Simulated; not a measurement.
# The cost of calculations on AlBSi2H8O

AlBSi2H8O has 13 atoms, and is taken here as neutral and with spin multiplicity 1. A run at the CCSD(T)/def2-TZVPP level (300 basis functions) took 3.4 min, on 4 threads of an Arm Neoverse V2. Every run below took under five minutes.

Neighbour distances include: Si–Si 2.36 Å, Al–Si 2.43 Å, Si–O 1.65 Å, Al–B 2.23 Å. Single points, run with an electronic-structure code. Hardware for each run: 4 threads of an Arm Neoverse V2.

| Method | Basis | Energy (hartree) | Correlation energy (hartree) | HOMO–LUMO gap (eV) | Dipole (D) | Wall time | Notes |
| --- | --- | --- | --- | --- | --- | --- | --- |
| LDA | def2-TZVPP (300 functions) | −922.18752 | – | 3.77 | – | 1.8 s |  |
| BLYP-D4 | def2-TZVPP (300 functions) | −926.41282 | – | 3.91 | – | 3.0 s |  |
| B97M-V | def2-TZVPP (300 functions) | −926.22734 | – | 4.30 | – | 12 s |  |
| r²SCAN-D4 | def2-TZVPP (300 functions) | −926.30495 | – | 4.32 | 1.53 | 7.0 s | also forces |
| HSE06-D4 | def2-TZVPP (300 functions) | −925.94140 | – | 4.92 | – | 4.6 s |  |
| PBE0-D4 | def2-TZVPP (300 functions) | −925.96736 | – | 5.67 | – | 4.3 s |  |
| r²SCANh-D4 | def2-TZVPP (300 functions) | −926.29531 | – | 4.97 | – | 7.0 s |  |
| PBE-QIDH | def2-TZVPP (300 functions) | −925.68346 | – | – | – | 8.0 s | 17 frozen orbitals |
| MP2 | def2-QZVPP (564 functions) | −924.88764 | −0.73615 | – | – | 35 s | 17 frozen orbitals |
| RPA@PBE | def2-TZVPP (300 functions) | −925.29221 | −1.24769 | – | – | 6.5 s | 17 frozen orbitals |
| CCSD(T) | def2-TZVPP (300 functions) | −924.90144 | −0.78025 | – | – | 3.4 min | 17 frozen orbitals |

At the same numerical settings on the same kind of machine, PBE-QIDH/def2-TZVPP took about 4.6 times as long as LDA/def2-TZVPP, RPA@PBE/def2-TZVPP about 3.7 times and CCSD(T)/def2-TZVPP about 120 times. No ratio to LDA/def2-TZVPP is drawn for r²SCAN-D4/def2-TZVPP or MP2/def2-QZVPP, since the runs differ in settings.

Each time is the wall time of a single run on a shared host, where other jobs can slow it. The program was a development build of December 2026, and later builds may differ in speed. Unless noted, its times include a search for a lower state from other starts. Results belong to these settings; their convergence is not shown here.
